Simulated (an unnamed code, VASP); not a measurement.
# PaOBr3 at 2 levels of theory: results, times and hardware

The system is a crystal of composition PaOBr3. A run at the r²SCAN level (10 atoms, 5×5×2 k mesh) finished in 75 s in the unnamed code, on 1 thread of an Intel Xeon 6975P-C (Granite Rapids).

Cell: 10 atoms, space group C2/m, edges of 3.896, 8.731 and 9.395 Å, angles of 67°, 90° and 102.9°, 28.53 Å³ per atom. Single point with forces, stress and fields on a grid, computed with VASP 6.6.1. Settings: plane waves to 520 eV with PAW (Br, O, Pa); a 5×5×2 k mesh; no spin polarisation; LDA. Result: gap 1.74 eV, pressure 0.0 GPa, largest force 0.864 eV/Å.

The forces show that the atoms are well away from equilibrium.

Another cell: 10 atoms, space group C2/m, edges of 3.879, 8.692 and 9.353 Å, angles of 67°, 90° and 102.9°, 28.16 Å³ per atom. Single point with forces, stress and fields on a grid, computed with the unnamed code. Settings: plane waves to 500 eV with PAW; a 5×5×2 k mesh; no spin polarisation. r²SCAN took 75 s on 1 thread of an Intel Xeon 6975P-C (Granite Rapids). Result: gap 2.10 eV, pressure 4.5 GPa, largest force 1.053 eV/Å.

The forces show that the atoms are well away from equilibrium.

The r²SCAN run was launched with `dft run input.yaml --threads 1 --pin off --max-ram 2560MiB --backend cpu --events-out ev --progress --plain --runs-dir out`.

Each time is the wall time of a single run on a shared host, where other jobs can slow it. The unnamed code was a development build of December 2026, and later builds may differ in speed. Gaps are read on the k mesh, which can miss the band edges. Results belong to these settings; their convergence is not shown here.
